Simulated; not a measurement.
# The cost of calculations on CFS2

CFS2 has 4 atoms, and is taken here with a charge of −1 and with spin multiplicity 1. A run at the CCSD(T)/def2-TZVPPD level (179 basis functions) needed 24 s, on 2 threads of an Intel Xeon Platinum 8259CL (Cascade Lake). Every run below took under a minute.

Neighbour distances: C–S 1.66 Å, C–F 1.38 Å. Single points, computed with an electronic-structure code. Each one ran with 2 threads of an Intel Xeon Platinum 8259CL (Cascade Lake).

| Method | Basis | Energy (hartree) | Correlation energy (hartree) | HOMO–LUMO gap (eV) | Wall time | Notes |
| --- | --- | --- | --- | --- | --- | --- |
| PBE-D4 | def2-TZVPPD (179 functions) | −934.02072 | – | – | 1.8 s |  |
| revPBE-D4 | def2-TZVPPD (179 functions) | −934.31825 | – | – | 1.8 s |  |
| B97M-V | def2-TZVPPD (179 functions) | −934.24945 | – | – | 5.5 s |  |
| r²SCAN-D4 | def2-TZVPPD (179 functions) | −934.37483 | – | – | 3.5 s |  |
| HF | STO-3G (28 functions) | −921.63067 | – | – | 0.20 s |  |
| B3LYP-D4 | def2-TZVPPD (179 functions) | −934.52838 | – | – | 3.3 s |  |
| HSE06-D4 | def2-TZVPPD (179 functions) | −934.05203 | – | – | 3.4 s |  |
| PBE0-D4 | def2-TZVPPD (179 functions) | −934.07237 | – | 4.48 | 3.4 s |  |
| B2PLYP | def2-TZVPPD (179 functions) | −934.15240 | – | – | 5.5 s | 12 frozen orbitals |
| MP2 | def2-QZVPPD (287 functions) | −933.33746 | −0.82453 | – | 16 s | 12 frozen orbitals |
| CCSD(T) | def2-TZVPPD (179 functions) | −933.30820 | −0.82184 | – | 24 s | 12 frozen orbitals |

With matching settings and hardware, PBE0-D4/def2-TZVPPD took about 1.9 times as long as PBE-D4/def2-TZVPPD, B2PLYP/def2-TZVPPD about 3.1 times and CCSD(T)/def2-TZVPPD about 13 times. No ratio to PBE-D4/def2-TZVPPD is drawn for MP2/def2-QZVPPD, since the runs differ in settings.

The CCSD(T)/def2-TZVPPD run was launched with `dft run in.yaml --threads 2 --pin off --events-out ev --progress --plain --max-ram 5222MiB`.

Times are wall-clock times, each measured once on a host shared with other jobs, which makes it rough. The times of the program are those of a development build of December 2026. Unless noted, its times include a search for a lower state from other starts. Results belong to these settings; their convergence is not shown here.
